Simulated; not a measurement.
# The cost of calculations on C3H2Zn

C3H2Zn has 6 atoms, and is taken here as neutral and with spin multiplicity 3, which need not be its ground state. A run at the r²SCAN-D4/def2-SVP level (83 basis functions) needed 3.6 s, on 2 threads of an Arm Neoverse V2. Every run below took under ten seconds.

Neighbour distances: Zn–C 2.12 Å, C–C 1.33 to 1.50 Å, C–H 1.07 to 1.08 Å. Single points, computed with an electronic-structure code. Settings: unrestricted. Hardware for each run: 2 threads of an Arm Neoverse V2.

| Method | Basis | Energy (hartree) | Wall time | Notes |
| --- | --- | --- | --- | --- |
| r²SCAN-D4 | def2-SVP (83 functions) | −1894.28517 | 3.6 s | no search from other starts |
| HF | STO-3G (35 functions) | −1870.66052 | 3.6 s |  |

No ratio is drawn from the two times, since the runs differ in settings. ⟨S²⟩ of the unrestricted determinant reaches 3.22, against 2.00 for a pure spin state.

The r²SCAN-D4/def2-SVP run was launched with `dft run input.yaml --threads 2 --pin off --max-ram 4350MiB --events-out events.jsonl --progress --plain --runs-dir runs`.

Times are wall-clock times, each measured once on a shared host, where other jobs can slow it. The program was a development build of December 2026, and later builds may differ in speed. Unless noted, its times include a search for a lower state from other starts. The results hold for the settings shown, and need not be converged.
